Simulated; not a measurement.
# Timings for CH2FSi2: PBE, CCSD(T) and more

CH2FSi2 has 6 atoms, and is taken here with a charge of +1 and with spin multiplicity 1. A run at the CCSD(T)/def2-TZVPP level (174 basis functions) needed 32 s, on 2 threads of an Arm Neoverse V2. Every run below took under a minute.

Neighbour distances: Si–F 1.55 Å, Si–C 1.67 to 1.74 Å, Si–H 1.47 Å. Single points, run with an electronic-structure code. Settings: def2-TZVPP (174 functions). Each one ran with 2 threads of an Arm Neoverse V2.
- PBE-D4: 1.8 s; energy −717.40180 hartree
- r²SCAN-D4: 3.8 s; energy −717.71794 hartree
- B3LYP-D4: 2.4 s; energy −717.88353 hartree
- PBE0-D4: 2.3 s; energy −717.44521 hartree, HOMO–LUMO gap 4.09 eV
- ωB97M-V: 8.0 s; energy −717.75586 hartree
- CCSD(T) (12 frozen orbitals): 32 s; energy −716.71113 hartree, correlation energy −0.66025 hartree

With matching settings and hardware, r²SCAN-D4 took about 2.2 times as long as PBE-D4, ωB97M-V about 4.6 times and CCSD(T) about 18 times.

The CCSD(T) run was launched with `dft run in.yaml --threads 2 --pin off --events-out ev --progress --plain --max-ram 4352MiB`.

Each time is the wall time of a single run on a shared host, where other jobs can slow it. The program was a development build of December 2026, and later builds may differ in speed. Unless noted, its times include a search for a lower state from other starts. The results hold for the settings shown, and need not be converged.
